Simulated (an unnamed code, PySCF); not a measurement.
The cost of calculations on C4H10AlB

C4H10AlB (SMILES BC1C[CH2][AlH][CH2]1) has 16 atoms, and is taken here as neutral and with spin multiplicity 1.

Neighbour distances include: Al–C 1.99 to 2.00 Å, C–C 1.54 to 1.57 Å, B–C 1.55 Å, Al–H 1.54 Å. Single points, run with the unnamed code. Each run used 4 threads of an Arm Neoverse V1.

Method     Basis                     Energy (hartree)  Wall time  Notes
r²SCAN-D4  def2-SVP (138 functions)  −425.32533        2.0 s      no search from other starts
HF         STO-3G (44 functions)     −418.84458        0.16 s

No ratio is drawn from the two times, since the runs differ in settings.

Neighbour distances include: Al–C 1.99 to 2.00 Å, C–C 1.54 to 1.57 Å, B–C 1.55 Å, Al–H 1.54 Å. TDDFT calculation with polarisability, run with PySCF 2.14.0 (with in-house routines). Settings: def2-SVPD (204 functions); density fitting; PBE0 (6 singlets and 2 triplets). Result: lowest singlet excitation 4.51 eV, HOMO–LUMO gap 5.85 eV.

The r²SCAN-D4/def2-SVP run was launched with:
    dft run input.yaml --threads 4 --pin off --max-ram 7830MiB --events-out events.jsonl --progress --plain --runs-dir runs

Each time is the wall time of a single run on a shared host, where other jobs can slow it. The times of the unnamed code are those of a development build of December 2026. Unless noted, its times include a search for a lower state from other starts. Results belong to these settings; their convergence is not shown here.
